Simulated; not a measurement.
The cost of calculations on C4H6F2S

C4H6F2S (SMILES FC1CCC(F)S1) has 13 atoms, and is taken here as neutral and with spin multiplicity 1. A run at the CCSD(T)/def2-SVP level (132 basis functions) needed 24 s, on 4 threads of an Arm Neoverse V1. Every run below took under a minute.

Neighbour distances: C–S 1.84 Å, C–F 1.38 Å, C–C 1.52 to 1.53 Å, C–H 1.10 Å. Single points, run with an electronic-structure code. Hardware for each run: 4 threads of an Arm Neoverse V1.

Method   Basis                       Energy (hartree)  Correlation energy (hartree)  Wall time  Notes
MP2      def2-TZVPP (312 functions)  −752.86543        −1.34004                      8.7 s      11 frozen orbitals
CCSD(T)  def2-SVP (132 functions)    −752.09518        −1.13396                      24 s       11 frozen orbitals

No ratio is drawn from the two times, since the runs differ in settings.

Another geometry was used too. Neighbour distances: C–S 1.83 Å, C–F 1.37 Å, C–C 1.52 to 1.53 Å, C–H 1.09 Å. Single point, computed with an electronic-structure code. Settings: def2-SVP (132 functions); no search from other starts. r²SCAN-D4 took 1.8 s on 4 threads of an Arm Neoverse V1. Result: energy −753.31607 hartree.

The CCSD(T)/def2-SVP run was launched with:
    dft run input.yaml --threads 4 --pin off --max-ram 7830MiB --events-out events.jsonl --progress --plain --runs-dir runs

Times are wall-clock times, each measured once on a shared host, where other jobs can slow it. The times of the program are those of a development build of December 2026. Unless noted, its times include a search for a lower state from other starts. The results hold for the settings shown, and need not be converged.
